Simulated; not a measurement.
# C4H7BO at 3 levels of theory: results, times and hardware

C4H7BO (SMILES BC=C(O)C=C) has 13 atoms, and is taken here as neutral and with spin multiplicity 1. A run at the CCSD(T)/def2-SVP level (119 basis functions) finished in 34 s, on 2 threads of an Intel Xeon at 2.5 GHz (Skylake/Cascade Lake). Every run below took under a minute.

Neighbour distances include: C–O 1.35 Å, C–C 1.35 to 1.46 Å, B–C 1.52 Å, O–H 0.98 Å. Single points, computed with an electronic-structure code. Each one ran with 2 threads of an Intel Xeon at 2.5 GHz (Skylake/Cascade Lake).
- MP2 (def2-TZVPP, 284 functions; 6 frozen orbitals): 21 s; energy −256.12412 hartree, correlation energy −0.98033 hartree
- CCSD(T) (def2-SVP, 119 functions; 6 frozen orbitals): 34 s; energy −255.73663 hartree, correlation energy −0.88253 hartree

No ratio is drawn from the two times, since the runs differ in settings.

Another geometry was used too. Neighbour distances include: C–O 1.36 Å, C–C 1.33 to 1.45 Å, B–C 1.52 Å, O–H 0.97 Å. Single point, run with an electronic-structure code. Settings: def2-SVP (119 functions); no search from other starts. r²SCAN-D4 took 6.6 s on 2 threads of an Intel Xeon at 2.5 GHz (Skylake/Cascade Lake). Result: energy −256.31548 hartree, HOMO–LUMO gap 3.60 eV.

The CCSD(T)/def2-SVP run was launched with `dft run input.yaml --threads 2 --pin off --max-ram 5220MiB --events-out events.jsonl --progress --plain --runs-dir runs`.

Times are wall-clock times, each measured once on a host shared with other jobs, which makes it rough. The times of the program are those of a development build of December 2026. Unless noted, its times include a search for a lower state from other starts. The results hold for the settings shown, and need not be converged.
